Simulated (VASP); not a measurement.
How long does HSE06 take for ZrTlS?

The system is a crystal of composition ZrTlS. A run at the HSE06 level (6 atoms, 3×3×1 k mesh) needed 4.0 min in VASP, with 1 MPI rank on an Intel Xeon Platinum 8488C (Sapphire Rapids). Every run below took under five minutes.

Cell: 6 atoms, space group P4/nmm, edges of 3.854, 3.854 and 8.892 Å, angles of 90°, 22.02 Å³ per atom. Single points with forces and stress, computed with VASP 6.6.1. Settings: no spin polarisation.

Method  Basis                         k mesh  Gap (eV)  Pressure (GPa)  Largest force (eV/Å)  Wall time  Hardware                                                 Notes
PBE     PAW (S, Tl_d, Zr_sv), 500 eV  9×9×4   none      1.9             3.770                 3.3 min    1 MPI rank, AMD EPYC (Zen 3)
HSE06   PAW (S, Tl_d, Zr_sv), 400 eV  3×3×1   none      −1.0            3.555                 4.0 min    1 MPI rank, Intel Xeon Platinum 8488C (Sapphire Rapids)  also fields on a grid

No ratio is drawn from the two times, since the runs differ in hardware and settings. The forces show that the atoms are well away from equilibrium. The time of HSE06 includes a first step with PBE, which took 9.3 s.

Each step of the HSE06 run was launched with:
    mpirun -np 1 vasp_std > vasp.out

Times are wall-clock times, each measured once on a shared host, where other jobs can slow it. The 3×3×1 mesh is coarse, and a denser one would cost more. The results hold for the settings shown, and need not be converged.
